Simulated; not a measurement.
# What r²SCAN and CCSD(T) cost for BSi2NH8O

BSi2NH8O (SMILES [BH2-]1[OH+][SiH2]N[SiH2]1) has 13 atoms, and is taken here as neutral and with spin multiplicity 1. A run at the CCSD(T)/def2-SVP level (118 basis functions) finished in 23 s, on 2 threads of an Arm Neoverse N1. Every run below took under a minute.

Neighbour distances include: Si–O 1.75 Å, Si–N 1.70 to 1.80 Å, B–Si 2.03 Å, B–O 1.69 Å. Single points, computed with an electronic-structure code. Each run used 2 threads of an Arm Neoverse N1.

| Method | Basis | Energy (hartree) | Correlation energy (hartree) | Wall time | Notes |
| --- | --- | --- | --- | --- | --- |
| MP2 | def2-TZVPP (289 functions) | −737.50085 | −0.81574 | 16 s | 13 frozen orbitals |
| CCSD(T) | def2-SVP (118 functions) | −737.01234 | −0.72815 | 23 s | 13 frozen orbitals |

No cost ratio is given, since the runs differ in settings.

Another geometry was used too. Neighbour distances include: Si–O 1.67 Å, Si–N 1.69 to 1.80 Å, B–Si 1.97 Å, B–O 1.64 Å. Single point, computed with an electronic-structure code. Settings: def2-SVP (118 functions); no search from other starts. r²SCAN-D4 took 3.9 s on 2 threads of an Arm Neoverse N1. Result: energy −738.23597 hartree, HOMO–LUMO gap 5.48 eV.

The CCSD(T)/def2-SVP run was launched with `dft run input.yaml --threads 2 --pin off --max-ram 5220MiB --events-out events.jsonl --progress --plain --runs-dir runs`.

Times are wall-clock times, each measured once on a host shared with other jobs, which makes it rough. The times of the program are those of a development build of December 2026. Unless noted, its times include a search for a lower state from other starts. The results hold for the settings shown, and need not be converged.
